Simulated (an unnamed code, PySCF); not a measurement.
The cost of calculations on C5H7BN2

C5H7BN2 (SMILES N#CC1[BH2-][N+]#CCC1) has 15 atoms, and is taken here as neutral and with spin multiplicity 1.

Neighbour distances include: C–N 1.15 to 1.16 Å, C–C 1.43 to 1.57 Å, B–N 1.54 Å, B–C 1.71 Å. Single points, computed with the unnamed code. Each one ran with 4 threads of an Arm Neoverse V2.

Method     Basis                     Energy (hartree)  Wall time  Notes
r²SCAN-D4  def2-SVP (147 functions)  −328.58703        2.0 s      no search from other starts
HF         STO-3G (47 functions)     −322.88177        0.18 s

No ratio is drawn from the two times, since the runs differ in settings.

Neighbour distances include: C–N 1.15 to 1.16 Å, C–C 1.43 to 1.57 Å, B–N 1.54 Å, B–C 1.71 Å. NMR calculation with field gradients and fields on a grid, computed with PySCF 2.14.0 (with in-house routines). Settings: pcSseg-1 (171 functions); density fitting; PBE0. Result: mean C shielding 109.9 ppm, mean H shielding 28.67 ppm, HOMO–LUMO gap 5.14 eV.

The r²SCAN-D4/def2-SVP run was launched with:
    dft run input.yaml --threads 4 --pin off --max-ram 7830MiB --events-out events.jsonl --progress --plain --runs-dir runs

Times are wall-clock times, each measured once on a shared host, where other jobs can slow it. The times of the unnamed code are those of a development build of December 2026. Unless noted, its times include a search for a lower state from other starts. Results belong to these settings; their convergence is not shown here.
